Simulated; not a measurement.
# AlBSiH3 at 2 levels of theory: results, times and hardware

AlBSiH3 (SMILES [BH2-]=[SiH][Al]) has 6 atoms, and is taken here with a charge of −1 and with spin multiplicity 3, which need not be its ground state. A run at the r²SCAN-D4/def2-SVPD level (92 basis functions) needed 6.3 s, on 1 thread of an Intel Xeon Platinum 8259CL (Cascade Lake). Every run below took under ten seconds.

Neighbour distances: Al–Si 2.39 Å, B–Si 1.91 Å, Si–H 1.61 Å, B–H 1.21 Å. Single points, run with an electronic-structure code. Settings: unrestricted. Each one ran with 1 thread of an Intel Xeon Platinum 8259CL (Cascade Lake).

| Method | Basis | Energy (hartree) | Wall time | Notes |
| --- | --- | --- | --- | --- |
| r²SCAN-D4 | def2-SVPD (92 functions) | −558.24431 | 6.3 s | no search from other starts |
| HF | STO-3G (26 functions) | −550.35840 | 0.55 s |  |

No cost ratio is given, since the runs differ in settings.

The r²SCAN-D4/def2-SVPD run was launched with `dft run input.yaml --threads 1 --pin off --max-ram 2610MiB --events-out events.jsonl --progress --plain --runs-dir runs`.

Times are wall-clock times, each measured once on a host shared with other jobs, which makes it rough. The times of the program are those of a development build of December 2026. Unless noted, its times include a search for a lower state from other starts. The results hold for the settings shown, and need not be converged.
